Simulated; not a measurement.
# Timings for W5PtTe: PBE and r²SCAN

The system is a crystal of composition W5PtTe. A run at the r²SCAN level (14 atoms, 10×10×2 k mesh) needed 1.9 min, on 1 thread of an Intel Xeon Platinum 8375C (Ice Lake). Every run below took under five minutes.

Cell: 14 atoms, space group P4/nmm, edges of 3.226, 3.226 and 24.659 Å, angles of 90°, 18.33 Å³ per atom. Single points with forces and stress, computed with an electronic-structure code. Settings: no spin polarisation. Each one ran with 1 thread of an Intel Xeon Platinum 8375C (Ice Lake).

| Method | Basis | k mesh | Gap (eV) | Pressure (GPa) | Largest force (eV/Å) | Wall time |
| --- | --- | --- | --- | --- | --- | --- |
| PBE | PAW, 420 eV | 6×6×1 | none | 0.0 | 0.221 | 16 s |
| r²SCAN | PAW, 500 eV | 10×10×2 | none | −3.5 | 0.237 | 1.9 min |

No ratio is drawn from the two times, since the runs differ in settings.

The r²SCAN run was launched with `dft run input.yaml --threads 1 --pin off --max-ram 2560MiB --backend cpu --events-out ev --progress --plain --runs-dir out`.

Each time is the wall time of a single run on a shared host, where other jobs can slow it. The times of the program are those of a development build of December 2026. Results belong to these settings; their convergence is not shown here.
